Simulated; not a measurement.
# C5H8: results and run times by method

C5H8 (SMILES CC1(C)C=C1) has 13 atoms, and is taken here as neutral and with spin multiplicity 1. A run at the CCSD(T)/def2-TZVPP level (267 basis functions) finished in 83 s, on 4 threads of an Intel Xeon Platinum 8581C (Emerald Rapids).

Neighbour distances: C–C 1.29 to 1.51 Å, C–H 1.08 to 1.10 Å. Single points, computed with an electronic-structure code. Each run used 4 threads of an Intel Xeon Platinum 8581C (Emerald Rapids).

| Method | Basis | Energy (hartree) | Correlation energy (hartree) | HOMO–LUMO gap (eV) | Dipole (D) | Wall time | Notes |
| --- | --- | --- | --- | --- | --- | --- | --- |
| LDA | def2-TZVPP (267 functions) | −193.47864 | – | 5.05 | – | 0.95 s |  |
| revPBE-D4 | def2-TZVPP (267 functions) | −195.29944 | – | 5.16 | – | 1.4 s |  |
| B97M-V | def2-TZVPP (267 functions) | −195.33418 | – | 5.66 | – | 4.9 s |  |
| r²SCAN-D4 | def2-TZVPP (267 functions) | −195.20267 | – | 5.55 | 0.32 | 2.7 s | also forces |
| HSE06-D4 | def2-TZVPP (267 functions) | −195.07703 | – | 6.53 | – | 2.1 s |  |
| LC-ωPBE | def2-TZVPP (267 functions) | −195.19644 | – | 12.45 | – | 2.1 s |  |
| PBE0-D4 | def2-TZVPP (267 functions) | −195.08994 | – | 7.32 | – | 1.9 s |  |
| PBE-QIDH | def2-TZVPP (267 functions) | −195.05202 | – | – | – | 6.0 s | 5 frozen orbitals |
| MP2 | def2-QZVPP (525 functions) | −194.86813 | −0.88862 | – | – | 19 s | 5 frozen orbitals |
| RPA@PBE | def2-TZVPP (267 functions) | −195.30764 | −1.37984 | – | – | 3.0 s | 5 frozen orbitals |
| CCSD(T) | def2-TZVPP (267 functions) | −194.88705 | −0.91632 | – | – | 83 s | 5 frozen orbitals |

On like hardware and at like settings, PBE-QIDH/def2-TZVPP took about 4.3 times as long as revPBE-D4/def2-TZVPP, RPA@PBE/def2-TZVPP about 2.1 times and CCSD(T)/def2-TZVPP about 59 times. No ratio to revPBE-D4/def2-TZVPP is drawn for r²SCAN-D4/def2-TZVPP or MP2/def2-QZVPP, since the runs differ in settings.

The CCSD(T)/def2-TZVPP run was launched with `dft run in.yaml --threads 4 --pin off --events-out ev --progress --plain --max-ram 10444MiB`.

Each time is the wall time of a single run on a shared host, where other jobs can slow it. The times of the program are those of a development build of December 2026. Unless noted, its times include a search for a lower state from other starts. Results belong to these settings; their convergence is not shown here.
